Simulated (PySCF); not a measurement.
# CH5ClNNa at 2 levels of theory: results, times and hardware

CH5ClNNa has 9 atoms, and is taken here as neutral and with spin multiplicity 1. An NMR calculation at the PBE0/pcSseg-2 level (213 basis functions) finished in 25 s in PySCF, on 1 thread of an Arm Neoverse V2. Every run below took under a minute.

Neighbour distances include: Na–Cl 2.44 Å, Na–N 2.37 Å, C–N 1.46 Å, Na–H 2.37 Å. TDDFT calculation with polarisability, computed with PySCF 2.14.0 (with in-house routines). Settings: def2-SVPD (125 functions); density fitting. CAM-B3LYP (6 singlets and 2 triplets) took 12 s on 1 thread of an Arm Neoverse V2. Result: lowest singlet excitation 4.71 eV, HOMO–LUMO gap 7.15 eV.

The geometry is the same as above. NMR calculation with field gradients, run with PySCF 2.14.0 (with in-house routines). Settings: pcSseg-2 (213 functions); density fitting. PBE0 took 25 s on 1 thread of an Arm Neoverse V2. Result: mean C shielding 154.1 ppm, mean H shielding 28.97 ppm, HOMO–LUMO gap 5.27 eV.

Each time is the wall time of a single run on a host shared with other jobs, which makes it rough. Results belong to these settings; their convergence is not shown here.
